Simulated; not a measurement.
# C2H8NO2Y: results and run times by method

C2H8NO2Y has 14 atoms, and is taken here with a charge of −1 and with spin multiplicity 2. A run at the PBE-QIDH/def2-TZVP level (243 basis functions) finished in 50 s, on 4 threads of an Arm Neoverse V1. Every run below took under a minute.

Neighbour distances include: Y–O 2.04 Å, Y–N 2.15 Å, C–O 1.38 Å, N–H 1.02 Å. Single point, run with an electronic-structure code. Settings: def2-SVPD (204 functions); unrestricted; no search from other starts; core potential. PBE0 took 8.4 s on 2 threads of an Arm Neoverse V2. Result: energy −324.16212 hartree.

Another geometry was used too. Neighbour distances include: Y–O 2.03 Å, Y–N 2.15 Å, C–O 1.38 Å, N–H 1.01 Å. Single point with forces, computed with an electronic-structure code. Settings: def2-TZVP (243 functions); unrestricted; core potential. PBE-QIDH (5 frozen orbitals) took 50 s on 4 threads of an Arm Neoverse V1. Result: energy −324.36607 hartree.

The PBE-QIDH/def2-TZVP run was launched with `dft run in.yaml --threads 4 --pin off --events-out ev --progress --plain --max-ram 11315MiB`.

Each time is the wall time of a single run on a host shared with other jobs, which makes it rough. The times of the program are those of a development build of December 2026. Unless noted, its times include a search for a lower state from other starts. The results hold for the settings shown, and need not be converged.
